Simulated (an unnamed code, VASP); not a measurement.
# How long does r²SCAN take for Cs2LiBr3?

The system is a crystal of composition Cs2LiBr3. A relaxation of cell and atoms at the r²SCAN+rVV10 level (12 atoms, 6×6×4 k mesh) took 63 s in the unnamed code, on 4 threads of an AMD EPYC 9R45 (Zen 5).

Starting cell: 12 atoms, space group Cmcm, edges of 12.179, 12.179 and 8.001 Å, angles of 90°, 90° and 159.3°, 35.01 Å³ per atom. Relaxation of cell and atoms, run with the unnamed code. Further output: fields on a grid. Settings: plane waves to 500 eV with PAW; a 6×6×4 k mesh; no spin polarisation. r²SCAN+rVV10 took 63 s on 4 threads of an AMD EPYC 9R45 (Zen 5). Result: relaxed volume 35.35 Å³/atom, gap 5.09 eV.

The cell is the same as at the start above. Single point with forces, stress and fields on a grid, run with VASP 6.6.1. Settings: plane waves to 750 eV with PAW (Br, Cs_sv, Li_sv); a 6×6×4 k mesh; no spin polarisation; PBEsol with 1 MPI rank on an AMD EPYC (Zen 5). Result: gap 4.40 eV, pressure 0.0 GPa, largest force 0.010 eV/Å.

The r²SCAN+rVV10 run was launched with `dft run input.yaml --threads 4 --pin off --max-ram 4608MiB --backend cpu --events-out ev --progress --plain --runs-dir out`.

Each time is the wall time of a single run on a host shared with other jobs, which makes it rough. The unnamed code was a development build of December 2026, and later builds may differ in speed. Gaps are read on the k mesh, which can miss the band edges. Results belong to these settings; their convergence is not shown here.
